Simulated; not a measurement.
# C2HAl: results and run times by method

C2HAl (SMILES [C]1#[C][AlH]1) has 4 atoms, and is taken here as neutral and with spin multiplicity 1. A run at the CCSD(T)/def2-TZVPP level (118 basis functions) finished in 2.6 s, on 2 threads of an Arm Neoverse V2. Every run below took under ten seconds.

Neighbour distances: Al–C 1.88 Å, C–C 1.27 Å, Al–H 1.57 Å. Single points, run with an electronic-structure code. Settings: def2-TZVPP (118 functions). Each run used 2 threads of an Arm Neoverse V2.

| Method | Energy (hartree) | Correlation energy (hartree) | HOMO–LUMO gap (eV) | Wall time | Notes |
| --- | --- | --- | --- | --- | --- |
| PBE-D4 | −318.89341 | – | – | 0.70 s |  |
| r²SCAN-D4 | −319.05442 | – | – | 1.6 s |  |
| B3LYP-D4 | −319.15704 | – | – | 0.85 s |  |
| PBE0-D4 | −318.91562 | – | 5.14 | 0.75 s |  |
| ωB97M-V | −319.09443 | – | – | 2.8 s |  |
| CCSD(T) | −318.52446 | −0.39362 | – | 2.6 s | 7 frozen orbitals |

At the same numerical settings on the same kind of machine, ωB97M-V took about 1.7 times as long as r²SCAN-D4, and CCSD(T) about 1.6 times. No ratio to r²SCAN-D4 is drawn for B3LYP-D4 or PBE0-D4, because of a very short run.

The CCSD(T) run was launched with `dft run in.yaml --threads 2 --pin off --events-out ev --progress --plain --max-ram 4352MiB`.

Times are wall-clock times, each measured once on a host shared with other jobs, which makes it rough. The times of the program are those of a development build of December 2026. Unless noted, its times include a search for a lower state from other starts. The results hold for the settings shown, and need not be converged.
